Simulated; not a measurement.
# CH6S2SeSi at 4 levels of theory: results, times and hardware

CH6S2SeSi (SMILES C[SiH](S)[Se]S) has 11 atoms, and is taken here as neutral and with spin multiplicity 1. A run at the CCSD(T)/def2-SVP level (130 basis functions) took 21 s, on 2 threads of an Arm Neoverse V2.

Neighbour distances include: Se–S 2.24 Å, Si–Se 2.31 Å, Si–S 2.16 Å, Si–C 1.86 Å. Single points, computed with an electronic-structure code. Each one ran with 2 threads of an Arm Neoverse V2.

| Method | Basis | Energy (hartree) | Correlation energy (hartree) | HOMO–LUMO gap (eV) | Dipole (D) | Wall time | Notes |
| --- | --- | --- | --- | --- | --- | --- | --- |
| PBE0 | def2-SVPD (187 functions) | −3527.84646 | – | 5.15 | 1.11 | 9.0 s | also forces |
| MP2 | def2-TZVPP (289 functions) | −3526.25901 | −0.92787 | – | – | 11 s | 25 frozen orbitals |
| CCSD(T) | def2-SVP (130 functions) | −3525.42889 | −0.82385 | – | – | 21 s | 25 frozen orbitals |

No ratio to PBE0/def2-SVPD is drawn for MP2/def2-TZVPP or CCSD(T)/def2-SVP, since the runs differ in settings.

Another geometry was used too. Neighbour distances include: Se–S 2.18 Å, Si–Se 2.32 Å, Si–S 2.15 Å, Si–C 1.90 Å. Single point, computed with an electronic-structure code. Settings: def2-SVP (130 functions); no search from other starts. r²SCAN-D4 took 2.8 s on 2 threads of an Arm Neoverse V2. Result: energy −3528.44793 hartree.

The CCSD(T)/def2-SVP run was launched with `dft run input.yaml --threads 2 --pin off --max-ram 4350MiB --events-out events.jsonl --progress --plain --runs-dir runs`.

Each time is the wall time of a single run on a shared host, where other jobs can slow it. The program was a development build of December 2026, and later builds may differ in speed. Unless noted, its times include a search for a lower state from other starts. The results hold for the settings shown, and need not be converged.
